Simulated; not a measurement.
# InSi11HO24 at 3 levels of theory: results, times and hardware

The system is a supercell of composition InSi11HO24 with a charge of +1 per cell. A run at the HSE06 level (37 atoms, 1×1×1 shifted k mesh) took 55 s, on 8 threads of an AMD EPYC 9R45 (Zen 5), building on an earlier run. Every run below took under a minute.

Cell: 37 atoms, edges of 7.454, 7.454 and 10.042 Å, angles of 70.3°, 70.3° and 71.4°, 13.00 Å³ per atom. Single points with forces, run with an electronic-structure code. Settings: a 1×1×1 shifted k mesh; spin-polarised; total moment held. Each one ran with 8 threads of an AMD EPYC 9R45 (Zen 5).

| Method | Basis | Gap (eV) | Largest force (eV/Å) | Net moment (μB) | Wall time | Notes |
| --- | --- | --- | --- | --- | --- | --- |
| PBE | PAW (an earlier set), 550 eV | 0.10 | 0.021 | 1.00 | 3.5 s |  |
| r²SCAN | PAW (an earlier set), 500 eV | 0.13 | 0.401 | 1.00 | 5.3 s |  |
| HSE06 | PAW (an earlier set), 420 eV | 0.66 | 1.562 | 1.00 | 55 s | started from an earlier run; also populations, field gradients and analysis of states |

No ratio to PBE is drawn for r²SCAN or HSE06, since the runs differ in settings. At one k point in this cell, the results of HSE06 may be off.

The HSE06 run was launched with `dft run input.yaml --threads 8 --pin off --max-ram 18841MiB --backend cpu --events-out ev --progress --plain --runs-dir out`.

Each time is the wall time of a single run on a host shared with other jobs, which makes it rough. The program was a development build of December 2026, and later builds may differ in speed. With spin, its times can include a search for a lower state. Gaps lie between the cell's highest filled and lowest empty level on the k mesh. The 1×1×1 mesh is coarse, and a denser one would cost more. The results hold for the settings shown, and need not be converged.
